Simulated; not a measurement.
# How long does r²SCAN take for CH3AlZn?

CH3AlZn (SMILES [CH2]1[Al+][ZnH-]1) has 6 atoms, and is taken here as neutral and with spin multiplicity 1. A run at the r²SCAN-D4/def2-SVP level (78 basis functions) took 2.5 s, on 1 thread of an Arm Neoverse V1. Every run below took under ten seconds.

Neighbour distances include: Zn–Al 2.69 Å, Zn–C 2.05 Å, Al–C 1.94 Å, Zn–H 1.55 Å. Single points, run with an electronic-structure code. Each run used 1 thread of an Arm Neoverse V1.

| Method | Basis | Energy (hartree) | Wall time | Notes |
| --- | --- | --- | --- | --- |
| r²SCAN-D4 | def2-SVP (78 functions) | −2061.23993 | 2.5 s | no search from other starts |
| HF | STO-3G (35 functions) | −2035.26915 | 1.5 s |  |

No cost ratio is given, since the runs differ in settings.

The r²SCAN-D4/def2-SVP run was launched with `dft run input.yaml --threads 1 --pin off --max-ram 2610MiB --events-out events.jsonl --progress --plain --runs-dir runs`.

Each time is the wall time of a single run on a shared host, where other jobs can slow it. The times of the program are those of a development build of December 2026. Unless noted, its times include a search for a lower state from other starts. The results hold for the settings shown, and need not be converged.
